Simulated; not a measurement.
# AlSbH3OCl: results and run times by method

AlSbH3OCl (SMILES [OH][AlH][SbH][Cl]) has 7 atoms, and is taken here as neutral and with spin multiplicity 1. A run at the CCSD(T)/def2-TZVPP level (207 basis functions) finished in 2.5 min, on 2 threads of an Arm Neoverse V1.

Neighbour distances include: Sb–Cl 2.39 Å, Al–Sb 2.68 Å, Al–O 1.69 Å, Sb–H 1.72 Å. Single points, run with an electronic-structure code. Settings: core potential. Each one ran with 2 threads of an Arm Neoverse V1.

| Method | Basis | Energy (hartree) | Correlation energy (hartree) | HOMO–LUMO gap (eV) | Dipole (D) | Wall time | Notes |
| --- | --- | --- | --- | --- | --- | --- | --- |
| LDA | def2-TZVPP (207 functions) | −1016.60793 | – | 3.06 | – | 1.7 s |  |
| BLYP-D4 | def2-TZVPP (207 functions) | −1020.01948 | – | 3.13 | – | 2.8 s |  |
| B97M-V | def2-TZVPP (207 functions) | −1019.86608 | – | 3.60 | – | 13 s |  |
| r²SCAN-D4 | def2-TZVPP (207 functions) | −1020.06814 | – | 3.57 | 2.07 | 7.5 s | also forces |
| HSE06-D4 | def2-TZVPP (207 functions) | −1019.71141 | – | 4.19 | – | 5.0 s |  |
| PBE0-D4 | def2-TZVPP (207 functions) | −1019.73061 | – | 4.95 | – | 4.7 s |  |
| r²SCAN0-D4 | def2-TZVPP (207 functions) | −1020.01653 | – | 5.19 | – | 8.0 s |  |
| B2PLYP | def2-TZVPP (207 functions) | −1019.56228 | – | – | – | 8.0 s | 15 frozen orbitals |
| MP2 | def2-QZVPP (369 functions) | −1018.61234 | −1.14225 | – | – | 22 s | 15 frozen orbitals |
| RPA@PBE | def2-TZVPP (207 functions) | −1018.70145 | −1.31551 | – | – | 8.0 s | 15 frozen orbitals |
| CCSD(T) | def2-TZVPP (207 functions) | −1018.35374 | −0.90969 | – | – | 2.5 min | 15 frozen orbitals |

At the same numerical settings on the same kind of machine, B2PLYP/def2-TZVPP took about 4.7 times as long as LDA/def2-TZVPP, RPA@PBE/def2-TZVPP about 4.7 times and CCSD(T)/def2-TZVPP about 88 times. No ratio to LDA/def2-TZVPP is drawn for r²SCAN-D4/def2-TZVPP or MP2/def2-QZVPP, since the runs differ in settings.

The CCSD(T)/def2-TZVPP run was launched with `dft run in.yaml --threads 2 --pin off --events-out ev --progress --plain --max-ram 4352MiB`.

Times are wall-clock times, each measured once on a host shared with other jobs, which makes it rough. The program was a development build of December 2026, and later builds may differ in speed. Unless noted, its times include a search for a lower state from other starts. The results hold for the settings shown, and need not be converged.
